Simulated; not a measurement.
# TaH4O2Cl2F: results and run times by method

TaH4O2Cl2F has 10 atoms, and is taken here as neutral and with spin multiplicity 1. A geometry optimisation at the B3LYP-D4/def2-SVP level (130 basis functions) needed 31 s, on 4 threads of an Arm Neoverse V2. Every run below took under a minute.

Neighbour distances at the start include: Ta–Cl 2.31 to 2.36 Å, Ta–O 1.88 to 1.89 Å, Ta–H 1.79 Å, F–H 0.93 Å. No bond of normal length joins TaH3O2Cl2 and HF, which come within 1.86 Å. Geometry optimisation, run with an electronic-structure code. Settings: def2-SVP (130 functions); core potential. B3LYP-D4 took 31 s on 4 threads of an Arm Neoverse V2. Result: energy −1229.91864 hartree, dipole 3.68 D.

Neighbour distances at the start include: Ta–Cl 2.37 Å, Ta–O 1.84 to 1.86 Å, Ta–H 1.79 Å, F–H 0.91 Å. No bond of normal length joins TaH3O2Cl2 and HF, which come within 1.87 Å. Geometry optimisation, computed with an electronic-structure code. Settings: def2-SVP (130 functions); core potential. HF took 48 s on 2 threads of an Arm Neoverse V1. Result: energy −1226.60337 hartree, dipole 0.97 D.

The B3LYP-D4 run was launched with `dft run input.yaml --threads 4 --pin off --max-ram 5120MiB --backend cpu --events-out ev --progress --plain --runs-dir out`.

Each time is the wall time of a single run on a host shared with other jobs, which makes it rough. The times of the program are those of a development build of December 2026. Unless noted, its times include a search for a lower state from other starts. Results belong to these settings; their convergence is not shown here.
